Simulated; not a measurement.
# What PBE and PBE0 cost for EuH12O6

EuH12O6 has 19 atoms, and is taken here with a charge of +2 and with spin multiplicity 8, which need not be its ground state. A run at the PBE0-D4/def2-TZVP level (351 basis functions) took 30 s, on 4 threads of an Arm Neoverse V2, building on an earlier run. Every run below took under a minute.

Neighbour distances: Eu–O 2.38 to 2.39 Å, O–H 0.98 Å. Single points, run with an electronic-structure code. Settings: def2-TZVP (351 functions); unrestricted; no search from other starts; core potential; started from an earlier run. Each one ran with 4 threads of an Arm Neoverse V2.
- PBE-D4: 13 s; energy −1168.41037 hartree
- CAM-B3LYP-D4: 26 s; energy −1168.69389 hartree
- PBE0-D4: 30 s; energy −1168.33630 hartree

No ratio to PBE-D4 is drawn for CAM-B3LYP-D4 or PBE0-D4, because of a start from an earlier run.

The PBE0-D4 run was launched with `dft run in.yaml --threads 4 --pin off --events-out ev --progress --plain --max-ram 6963MiB`.

Times are wall-clock times, each measured once on a shared host, where other jobs can slow it. The times of the program are those of a development build of December 2026. The results hold for the settings shown, and need not be converged.
